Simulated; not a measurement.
# Timings for AlCl2F: PBE, HSE06 and more

The system is a crystal of composition AlCl2F. A run at the HSE06 level (4 atoms, 4×4×6 k mesh) finished in 2.4 min, on 1 thread of an AMD EPYC 9R45 (Zen 5). Every run below took under five minutes.

Cell: 4 atoms, space group P4/mmm, edges of 4.684, 4.684 and 3.646 Å, angles of 90°, 20.00 Å³ per atom. Single points with forces, stress, bands on a path, DOS and populations, run with an electronic-structure code. Settings: plane waves to 420 eV with PAW; no spin polarisation. Each run used 1 thread of an AMD EPYC 9R45 (Zen 5).

| Method | k mesh | Gap (eV) | Pressure (GPa) | Wall time | Notes |
| --- | --- | --- | --- | --- | --- |
| PBE | 6×6×8 | 1.72 | 0.0 | 22 s | also Bader charges and fields on a grid |
| PBEsol | 6×6×8 | 1.63 | −2.1 | 23 s | also Bader charges |
| HSE06 | 4×4×6 | 3.11 | −2.0 | 2.4 min | also fields on a grid |

No ratio to PBE is drawn for HSE06, since the runs differ in settings.

The HSE06 run was launched with `dft run input.yaml --threads 1 --pin off --max-ram 2560MiB --backend cpu --events-out ev --progress --plain --runs-dir out`.

Each time is the wall time of a single run on a host shared with other jobs, which makes it rough. The program was a development build of December 2026, and later builds may differ in speed. Gaps are read on the k mesh, which can miss the band edges. The results hold for the settings shown, and need not be converged.
